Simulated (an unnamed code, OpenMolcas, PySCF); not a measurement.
The cost of calculations on CH3F

CH3F has 5 atoms, and is taken here with a charge of +1 and with spin multiplicity 2. A run at the CCSD(T)/def2-QZVPP level (204 basis functions) took 3.9 min in the unnamed code, on 4 threads of an Arm Neoverse V1.

Neighbour distances: C–F 1.38 Å, C–H 1.09 Å. Single points, computed with the unnamed code. Settings: unrestricted.

Method    Basis                       Energy (hartree)  Correlation energy (hartree)  Wall time  Hardware                                            Notes
PBE       cc-pVDZ (43 functions)      −139.12817        –                             3.5 s      1 thread, Arm Neoverse V2
r²SCAN    cc-pVDZ (43 functions)      −139.20753        –                             9.5 s      1 thread, Arm Neoverse V2                           also forces
HF        cc-pVDZ (43 functions)      −138.59326        –                             0.78 s     1 thread, Arm Neoverse V2
B3LYP     cc-pVDZ (43 functions)      −139.27317        –                             3.5 s      1 thread, Arm Neoverse V2
BHLYP     cc-pVDZ (43 functions)      −139.20062        –                             7.5 s      1 thread, Arm Neoverse V2
ωB97M-V   cc-pVDZ (43 functions)      −139.21235        –                             30 s       1 thread, Arm Neoverse V2                           also forces
PBE-QIDH  cc-pVDZ (43 functions)      −139.06295        –                             12 s       1 thread, Arm Neoverse V2                           2 frozen orbitals
MP2       cc-pVDZ (43 functions)      −138.88356        −0.29030                      1.1 s      1 thread, Arm Neoverse V2                           2 frozen orbitals
RPA@PBE   cc-pVDZ (43 functions)      −139.09946        −0.54180                      4.4 s      1 thread, Arm Neoverse V2                           2 frozen orbitals
CCSD(T)   cc-pVDZ (43 functions)      −138.93293        −0.33967                      11 s       1 thread, Arm Neoverse V2                           2 frozen orbitals; also forces
CCSD(T)   def2-TZVPP (104 functions)  −139.07603        −0.42795                      11 s       1 × NVIDIA H100 + 2 threads, AMD EPYC 7R13 (Zen 3)  2 frozen orbitals
CCSD(T)   def2-QZVPP (204 functions)  −139.11277        −0.45831                      3.9 min    4 threads, Arm Neoverse V1                          2 frozen orbitals
CCSDT(Q)  cc-pVDZ (43 functions)      −138.93499        −0.34173                      73 s       1 thread, Arm Neoverse V2                           2 frozen orbitals

No ratio to PBE/cc-pVDZ is drawn for the higher levels, because of different hardware or settings or searches for a lower state. CCSDT(Q)/cc-pVDZ lies 2.06 millihartree below CCSD(T)/cc-pVDZ. The T1 diagnostic reaches 0.065, so coupled cluster is less dependable here than usual.

Another geometry was used too. Neighbour distances: C–F 1.27 Å, C–H 1.10 to 1.18 Å. Single points, run with PySCF 2.14.0 (with in-house routines). Settings: unrestricted.

Method         Basis                            Energy (hartree)  Correlation energy (hartree)  Hardware                         Notes
BLYP-D3(BJ)    ma-def2-TZVP (88 functions)      −139.32825        –                             1 thread, Intel Xeon at 2.8 GHz  density fitting
r²SCAN-D3(BJ)  def2-TZVP (80 functions)         −139.28244        –                             1 thread, Arm Neoverse V1        density fitting
HF             jun-cc-pV(T+d)Z (120 functions)  −138.65821        –                             1 thread, Arm Neoverse V1        density fitting
B3LYP-D3(BJ)   def2-TZVP (80 functions)         −139.35177        –                             1 thread, Arm Neoverse V1        density fitting
MP2            jun-cc-pV(T+d)Z (120 functions)  −139.06995        −0.41169                      1 thread, Arm Neoverse V1        2 frozen orbitals
CCSD(T)        jun-cc-pV(T+d)Z (120 functions)  −139.10003        −0.44177                      1 thread, Arm Neoverse V1        2 frozen orbitals

MP2/jun-cc-pV(T+d)Z gives 93 % of the correlation energy of CCSD(T)/jun-cc-pV(T+d)Z.

Neighbour distances: C–F 1.38 Å, C–H 1.09 Å. Single points, run with OpenMolcas 26.06. Settings: STO-3G (13 functions). Hardware for each run: 1 thread of an Arm Neoverse V2.

Method   Energy (hartree)  Notes
PBE      −137.28038        unrestricted
r²SCAN   −137.38170        unrestricted
HF       −136.83097        unrestricted
PBE0     −137.30465        unrestricted
CCSD(T)  −136.92088        2 frozen orbitals; restricted open-shell

The CCSD(T)/def2-QZVPP run was launched with:
    dft run in.yaml --threads 4 --pin off --events-out ev --progress --plain --max-ram 9574MiB

Each time is the wall time of a single run on a host shared with other jobs, which makes it rough. Other jobs may have used the GPU too. The times of the unnamed code are those of a development build of December 2026. Unless noted, its times include a search for a lower state from other starts. Results belong to these settings; their convergence is not shown here.
